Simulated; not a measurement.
# Si2NH at 4 levels of theory: results, times and hardware

Si2NH (SMILES N1[Si]=[Si-]1) has 4 atoms, and is taken here with a charge of −1 and with spin multiplicity 2. A run at the CCSD(T)/def2-SVPD level (76 basis functions) needed 10 s, on 1 thread of an Intel Xeon 6975P-C (Granite Rapids). Every run below took under a minute.

Neighbour distances: Si–Si 2.27 Å, Si–N 1.82 Å, N–H 1.01 Å. Single points, computed with an electronic-structure code. Settings: unrestricted. Each run used 1 thread of an Intel Xeon 6975P-C (Granite Rapids).

| Method | Basis | Energy (hartree) | Correlation energy (hartree) | Wall time | Notes |
| --- | --- | --- | --- | --- | --- |
| PBE0 | def2-TZVPD (132 functions) | −634.05072 | – | 6.0 s | also forces |
| MP2 | def2-TZVPPD (150 functions) | −633.30220 | −0.42092 | 20 s | 11 frozen orbitals |
| CCSD(T) | def2-SVPD (76 functions) | −633.02040 | −0.40581 | 10 s | 11 frozen orbitals |

No ratio to PBE0/def2-TZVPD is drawn for MP2/def2-TZVPPD or CCSD(T)/def2-SVPD, since the runs differ in settings. The highest filled level lies above zero in at least one run, where the extra charge is then held only by the finite basis. The T1 diagnostic reaches 0.054, so coupled cluster is less dependable here than usual.

Another geometry was used too. Neighbour distances: Si–Si 2.18 Å, Si–N 1.84 to 1.85 Å, N–H 1.03 Å. Single point, run with an electronic-structure code. Settings: def2-SVPD (76 functions); unrestricted; no search from other starts. r²SCAN-D4 took 1.6 s on 1 thread of an Intel Xeon 6975P-C (Granite Rapids). Result: energy −634.01045 hartree.

The CCSD(T)/def2-SVPD run was launched with `dft run input.yaml --threads 1 --pin off --max-ram 2610MiB --events-out events.jsonl --progress --plain --runs-dir runs`.

Times are wall-clock times, each measured once on a shared host, where other jobs can slow it. The times of the program are those of a development build of December 2026. Unless noted, its times include a search for a lower state from other starts. The results hold for the settings shown, and need not be converged.
